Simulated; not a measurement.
# What HF and r²SCAN cost for Al2N2H8

Al2N2H8 has 12 atoms, and is taken here as neutral and with spin multiplicity 1. A run at the r²SCAN-D4/def2-SVP level (104 basis functions) finished in 2.4 s, on 2 threads of an Arm Neoverse V2. Every run below took under ten seconds.

Neighbour distances include: Al–Al 2.53 Å, Al–N 1.81 to 2.17 Å, N–N 1.46 Å, Al–H 1.58 to 1.60 Å. No bond of normal length joins Al2N2H6, H and H, which come within 0.93 Å. Single points, computed with an electronic-structure code. Each one ran with 2 threads of an Arm Neoverse V2.

| Method | Basis | Energy (hartree) | HOMO–LUMO gap (eV) | Wall time | Notes |
| --- | --- | --- | --- | --- | --- |
| r²SCAN-D4 | def2-SVP (104 functions) | −598.69351 | 3.66 | 2.4 s | no search from other starts |
| HF | STO-3G (36 functions) | −589.97817 | – | 0.12 s |  |

No cost ratio is given, since the runs differ in settings.

The r²SCAN-D4/def2-SVP run was launched with `dft run input.yaml --threads 2 --pin off --max-ram 5220MiB --events-out events.jsonl --progress --plain --runs-dir runs`.

Each time is the wall time of a single run on a shared host, where other jobs can slow it. The times of the program are those of a development build of December 2026. Unless noted, its times include a search for a lower state from other starts. Results belong to these settings; their convergence is not shown here.
